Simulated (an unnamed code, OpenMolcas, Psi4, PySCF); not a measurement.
# HfH4O4: results and run times by method

HfH4O4 has 9 atoms, and is taken here as neutral and with spin multiplicity 1. A run at the CCSD(T)/def2-TZVPP level (236 basis functions) took 4.7 s in the unnamed code, on one NVIDIA H100 GPU and 4 threads of an AMD EPYC 7R13 (Zen 3). Every run below took under ten minutes.

Neighbour distances: Hf–O 1.93 Å, O–H 0.95 Å. The geometry need not be a minimum. Single points, run with the unnamed code. Settings: core potential.

| Method | Basis | Energy (hartree) | Correlation energy (hartree) | HOMO–LUMO gap (eV) | Wall time | Hardware | Notes |
| --- | --- | --- | --- | --- | --- | --- | --- |
| BLYP-D4 | def2-TZVPP (236 functions) | −351.69131 | – | – | 1.8 s | 4 threads, AMD EPYC 7R13 (Zen 3) |  |
| PBE-D4 | def2-TZVPP (236 functions) | −351.44947 | – | – | 1.6 s | 4 threads, AMD EPYC 7R13 (Zen 3) |  |
| B97M-V | def2-TZVPP (236 functions) | −351.65284 | – | – | 5.5 s | 4 threads, AMD EPYC 7R13 (Zen 3) |  |
| r²SCAN-D4 | def2-TZVPP (236 functions) | −351.62280 | – | – | 2.8 s | 4 threads, AMD EPYC 7R13 (Zen 3) |  |
| B3LYP-D4 | def2-TZVPP (236 functions) | −351.77337 | – | – | 2.1 s | 4 threads, AMD EPYC 7R13 (Zen 3) |  |
| PBE0-D4 | def2-TZVPP (236 functions) | −351.40891 | – | 8.55 | 2.1 s | 4 threads, AMD EPYC 7R13 (Zen 3) |  |
| ωB97M-V | def2-TZVPP (236 functions) | −351.57694 | – | – | 7.0 s | 4 threads, AMD EPYC 7R13 (Zen 3) |  |
| PBE-QIDH | def2-TZVPP (236 functions) | −351.28964 | – | – | 4.2 s | 4 threads, AMD EPYC 7R13 (Zen 3) | 4 frozen orbitals |
| MP2 | def2-QZVPP (429 functions) | −351.12434 | −1.42261 | – | 3.4 s | 1 × NVIDIA H100 + 4 threads, AMD EPYC 7R13 (Zen 3) | 4 frozen orbitals |
| RPA@PBE | def2-TZVPP (236 functions) | −351.53793 | −1.92853 | – | 6.0 s | 4 threads, AMD EPYC 7R13 (Zen 3) | 4 frozen orbitals |
| CCSD(T) | def2-TZVPP (236 functions) | −351.02498 | −1.33864 | – | 4.7 s | 1 × NVIDIA H100 + 4 threads, AMD EPYC 7R13 (Zen 3) | 4 frozen orbitals |

At the same numerical settings on the same kind of machine, PBE0-D4/def2-TZVPP took about 0.38 times as long as B97M-V/def2-TZVPP, and PBE-QIDH/def2-TZVPP about 0.77 times. A ratio under one can come from fewer iterations or a quieter host. No ratio to B97M-V/def2-TZVPP is drawn for some of the others, because of different hardware or settings or possibly different loads on the hosts.

Neighbour distances: Hf–O 1.93 Å, O–H 0.95 Å. Single points, run with Psi4 1.11. Settings: def2-SVP (108 functions); core potential.

| Method | Energy (hartree) | Correlation energy (hartree) | HOMO–LUMO gap (eV) | Hardware | Notes |
| --- | --- | --- | --- | --- | --- |
| PBE | −351.04945 | – | 6.08 | 1 thread, Intel Xeon 6975P-C (Granite Rapids) |  |
| r²SCAN | −351.22204 | – | 7.15 | 1 thread, AMD EPYC 9R45 (Zen 5) | also forces |
| HF | −349.28283 | – | 15.23 | 1 thread, Intel Xeon 6975P-C (Granite Rapids) |  |
| B3LYP | −351.36475 | – | 7.89 | 1 thread, AMD EPYC 9R45 (Zen 5) | also forces |
| B2PLYP | −350.95722 | – | – | 1 thread, AMD EPYC 9R45 (Zen 5) | 4 frozen orbitals; density fitting for correlation |
| MP2 | −350.26336 | −0.98052 | – | 1 thread, Intel Xeon 6975P-C (Granite Rapids) | 4 frozen orbitals |
| MP3 | −350.25523 | −0.97239 | – | 1 thread, Intel Xeon 6975P-C (Granite Rapids) | 4 frozen orbitals |
| CCSD | −350.27463 | −0.99180 | – | 1 thread, Intel Xeon 6975P-C (Granite Rapids) | 4 frozen orbitals |

MP2 gives 99 % of the correlation energy of CCSD.

The geometry is the same as just above. Single points, run with PySCF 2.14.0. Settings: def2-SVP (108 functions); core potential.

| Method | Energy (hartree) | Correlation energy (hartree) | HOMO–LUMO gap (eV) | Hardware | Notes |
| --- | --- | --- | --- | --- | --- |
| PBE | −351.04945 | – | 6.08 | 1 thread, Intel Xeon at 2.7 GHz | also forces |
| r²SCAN | −351.22187 | – | 7.15 | 1 thread, Intel Xeon 6975P-C (Granite Rapids) |  |
| HF | −349.28283 | – | 15.23 | 1 thread, Intel Xeon at 2.7 GHz | also forces |
| B3LYP | −351.36475 | – | 7.89 | 1 thread, Intel Xeon at 2.7 GHz | also forces |
| MP2 | −350.26336 | −0.98052 | – | 1 thread, Intel Xeon at 2.7 GHz | 4 frozen orbitals; also forces |
| CCSD(T) | −350.29922 | −1.01639 | – | 1 thread, Intel Xeon at 2.5 GHz (Skylake/Cascade Lake) | 4 frozen orbitals |

MP2 gives 96 % of the correlation energy of CCSD(T).

The geometry is the same as just above. Single points, computed with OpenMolcas 26.06. Settings: def2-SVP (108 functions); core potential. Hardware for each run: 1 thread of an Intel Xeon 6975P-C (Granite Rapids).

| Method | Energy (hartree) | Correlation energy (hartree) | HOMO–LUMO gap (eV) | Notes |
| --- | --- | --- | --- | --- |
| PBE | −351.04945 | – | 6.08 | also forces |
| r²SCAN | −351.22182 | – | 7.15 | also forces |
| HF | −349.28283 | – | 15.23 | also forces |
| B3LYP | −351.36475 | – | 7.89 | also forces |
| B2PLYP | −350.95725 | – | – | 4 frozen orbitals |
| MP2 | −350.26336 | −0.98052 | – | 4 frozen orbitals |

The CCSD(T)/def2-TZVPP run was launched with `dft run in.yaml --threads 4 --pin off --events-out ev --progress --plain --max-ram 63488MiB --backend cuda --devices 0, --max-vram 37GiB`.

Each time is the wall time of a single run on a shared host, where other jobs can slow it. Other jobs may have used the GPU too. The unnamed code was a development build of December 2026, and later builds may differ in speed. Unless noted, its times include a search for a lower state from other starts. The results hold for the settings shown, and need not be converged.
